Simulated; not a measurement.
# C2H6BeGe at 2 levels of theory: results, times and hardware

C2H6BeGe (SMILES [BeH-]1[CH2][CH2][GeH+]1) has 10 atoms, and is taken here as neutral and with spin multiplicity 1. A run at the r²SCAN-D4/def2-SVP level (99 basis functions) needed 2.1 s, on 2 threads of an Arm Neoverse V1. Every run below took under ten seconds.

Neighbour distances include: Ge–C 1.99 Å, Be–Ge 2.44 Å, C–C 1.55 Å, Be–C 1.71 Å. Single points, computed with an electronic-structure code. Each run used 2 threads of an Arm Neoverse V1.

| Method | Basis | Energy (hartree) | Wall time | Notes |
| --- | --- | --- | --- | --- |
| r²SCAN-D4 | def2-SVP (99 functions) | −2171.07475 | 2.1 s | no search from other starts |
| HF | STO-3G (39 functions) | −2144.40170 | 0.20 s |  |

No ratio is drawn from the two times, since the runs differ in settings.

The r²SCAN-D4/def2-SVP run was launched with `dft run input.yaml --threads 2 --pin off --max-ram 4350MiB --events-out events.jsonl --progress --plain --runs-dir runs`.

Times are wall-clock times, each measured once on a shared host, where other jobs can slow it. The program was a development build of December 2026, and later builds may differ in speed. Unless noted, its times include a search for a lower state from other starts. Results belong to these settings; their convergence is not shown here.
